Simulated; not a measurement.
# Hf2Zn: results and run times by method

The system is a crystal of composition Hf2Zn. A run at the r²SCAN-D4+U level (3 atoms, 12×12×12 k mesh) took 39 s, on 1 thread of an Intel Xeon at 2.3 GHz. Every run below took under a minute.

Cell: 3 atoms, space group I4/mmm, edges of 6.048 Å, angles of 149.1°, 149.1° and 44.3°, 19.41 Å³ per atom. Single points with forces and stress, computed with an electronic-structure code. Settings: no spin polarisation.

| Method | Basis | k mesh | Gap (eV) | Pressure (GPa) | Largest force (eV/Å) | Wall time | Hardware | Notes |
| --- | --- | --- | --- | --- | --- | --- | --- | --- |
| PBE | PAW, 420 eV | 14×14×14 | none | 2.7 | 0.025 | 3.4 s | 4 threads, Intel Xeon 6975P-C (Granite Rapids) |  |
| PBEsol | PAW, 420 eV | 14×14×14 | none | −2.2 | 0.016 | 11 s | 4 threads, Arm Neoverse V1 |  |
| r²SCAN-D4+U | PAW, 500 eV | 12×12×12 | none | 5.1 | 0.149 | 39 s | 1 thread, Intel Xeon at 2.3 GHz | U = 4 eV on Hf; also field gradients |

No ratio to PBE is drawn for r²SCAN-D4+U, since the runs differ in hardware and settings.

The r²SCAN-D4+U run was launched with `dft run input.yaml --threads 1 --pin off --max-ram 3584MiB --backend cpu --events-out ev --progress --plain --runs-dir out`.

Each time is the wall time of a single run on a shared host, where other jobs can slow it. The program was a development build of December 2026, and later builds may differ in speed. Results belong to these settings; their convergence is not shown here.
